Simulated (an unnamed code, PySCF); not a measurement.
# What r²SCAN and CCSD(T) cost for C3H4N2S

C3H4N2S (SMILES Cc1ncns1) has 10 atoms, and is taken here as neutral and with spin multiplicity 1. A run at the CCSD(T)/def2-SVP level (108 basis functions) took 12 s in the unnamed code, on 2 threads of an Intel Xeon at 2.7 GHz.

Neighbour distances include: N–S 1.66 Å, C–S 1.73 Å, C–N 1.31 to 1.36 Å, C–C 1.49 Å. Single points, computed with the unnamed code. Each run used 2 threads of an Intel Xeon at 2.7 GHz.
- MP2 (def2-TZVPP, 253 functions; 10 frozen orbitals): 9.0 s; energy −623.50146 hartree, correlation energy −1.05510 hartree
- CCSD(T) (def2-SVP, 108 functions; 10 frozen orbitals): 12 s; energy −622.96740 hartree, correlation energy −0.92538 hartree

No cost ratio is given, since the runs differ in settings.

Another geometry was used too. Neighbour distances include: N–S 1.66 Å, C–S 1.73 Å, C–N 1.30 to 1.36 Å, C–C 1.49 Å. NMR calculation, computed with PySCF 2.14.0 (with in-house routines). Settings: pcSseg-1 (129 functions); density fitting; PBE0. Result: mean C shielding 58.5 ppm, mean H shielding 27.02 ppm, HOMO–LUMO gap 6.66 eV.

Another geometry was used too. Neighbour distances include: N–S 1.63 Å, C–S 1.75 Å, C–N 1.29 to 1.35 Å, C–C 1.48 Å. Single point, computed with the unnamed code. Settings: def2-SVP (108 functions); no search from other starts. r²SCAN-D4 took 1.7 s on 2 threads of an Intel Xeon at 2.7 GHz. Result: energy −623.96822 hartree.

The CCSD(T)/def2-SVP run was launched with `dft run input.yaml --threads 2 --pin off --max-ram 4350MiB --events-out events.jsonl --progress --plain --runs-dir runs`.

Times are wall-clock times, each measured once on a host shared with other jobs, which makes it rough. The unnamed code was a development build of December 2026, and later builds may differ in speed. Unless noted, its times include a search for a lower state from other starts. The results hold for the settings shown, and need not be converged.
